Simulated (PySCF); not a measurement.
How long does PBE0 take for C5H6BNO2S?

C5H6BNO2S (SMILES C=Nc1ccc(B(O)O)s1) has 16 atoms, and is taken here as neutral and with spin multiplicity 1. An NMR calculation at the PBE0/pcSseg-1 level (207 basis functions) needed 98 s in PySCF, on 1 thread of an Intel Xeon at 2.5 GHz. Every run below took under five minutes.

Neighbour distances include: C–S 1.73 to 1.75 Å, C–N 1.27 to 1.37 Å, B–O 1.36 Å, C–C 1.38 to 1.41 Å. NMR calculations, computed with PySCF 2.14.0 (with in-house routines). Settings: pcSseg-1 (207 functions); density fitting. Hardware for each run: 1 thread of an Intel Xeon at 2.5 GHz.

Method   Mean C shielding (ppm)  Mean H shielding (ppm)  HOMO–LUMO gap (eV)  Wall time  Notes
PBE0     37.0                    25.00                   4.73                98 s       continuum solvent, benzene
ωB97X-D  36.6                    25.39                   8.07                2.1 min

No ratio is drawn from the two times, since the runs differ in settings.

Times are wall-clock times, each measured once on a shared host, where other jobs can slow it. The results hold for the settings shown, and need not be converged.
